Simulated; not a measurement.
# How long does CCSD(T) take for C5H8?

C5H8 (SMILES C1CC2CC12) has 13 atoms, and is taken here as neutral and with spin multiplicity 3, which need not be its ground state. A run at the CCSD(T)/cc-pVDZ level (110 basis functions) needed 6.1 min, on 1 thread of an Arm Neoverse V1. Every run below took under ten minutes.

Neighbour distances: C–C 1.49 to 1.55 Å, C–H 1.08 to 1.09 Å. Single points, computed with an electronic-structure code. Settings: cc-pVDZ (110 functions); unrestricted. Each one ran with 1 thread of an Arm Neoverse V1.

| Method | Energy (hartree) | Correlation energy (hartree) | Wall time | Notes |
| --- | --- | --- | --- | --- |
| PBE | −194.74611 | – | 45 s |  |
| SVWN5 | −193.17481 | – | 22 s |  |
| HF | −193.65119 | – | 18 s |  |
| B3LYP | −195.00459 | – | 87 s |  |
| BHLYP | −194.86725 | – | 47 s |  |
| PBE0 | −194.77155 | – | 3.4 min |  |
| MP2 | −194.32838 | −0.67720 | 27 s | 5 frozen orbitals |
| CCSD(T) | −194.41136 | −0.76018 | 6.1 min | 5 frozen orbitals |

No ratio to PBE is drawn for the higher levels, because of different settings or searches for a lower state. MP2 gives 89 % of the correlation energy of CCSD(T).

The CCSD(T) run was launched with `dft run job.yaml --threads 1 --pin off --max-ram 3480MiB --events-out events.jsonl --progress --plain --runs-dir runs`.

Each time is the wall time of a single run on a host shared with other jobs, which makes it rough. The program was a development build of December 2026, and later builds may differ in speed. Unless noted, its times include a search for a lower state from other starts. The results hold for the settings shown, and need not be converged.
